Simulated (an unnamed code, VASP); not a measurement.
# Sr3CaTi4O12: results and run times by method

The system is a periodic cell of composition Sr3CaTi4O12. A run at the HSE06 level (40 atoms, 1×1×1 shifted k mesh) finished in 63 s in the unnamed code, on one NVIDIA H100 GPU and 2 threads of an AMD EPYC 7R13 (Zen 3).

Cell: 40 atoms, edges of 7.757 Å, angles of 90°, 11.67 Å³ per atom. Single point with forces, populations, fields on a grid and analysis of states, computed with the unnamed code. Settings: plane waves to 420 eV with PAW; a 1×1×1 shifted k mesh; no spin polarisation; symmetry off. HSE06 took 63 s on one NVIDIA H100 GPU and 2 threads of an AMD EPYC 7R13 (Zen 3). Result: gap 4.65 eV, largest force 0.137 eV/Å.

A busy host probably lengthened the run of HSE06.

The cell is the same as above. Single point with forces and stress, computed with VASP 6.6.1. Settings: plane waves to 520 eV with PAW (Ca_sv, O, Sr_sv, Ti_sv); a 1×1×1 shifted k mesh; no spin polarisation; symmetry off. PBEsol result: gap 2.85 eV, pressure 0.8 GPa, largest force 0.153 eV/Å.

The HSE06 run was launched with `dft run in.yaml --threads 2 --pin off --max-ram 30400MiB --runs-dir r --events-out ev --progress --plain --backend cuda --devices 0, --max-vram 18GiB`.

Times are wall-clock times, each measured once on a shared host, where other jobs can slow it. Other jobs may have used the GPU too. The times of the unnamed code are those of a development build of December 2026. Gaps are read on the k mesh, which can miss the band edges. The 1×1×1 mesh is coarse, and a denser one would cost more. Results belong to these settings; their convergence is not shown here.
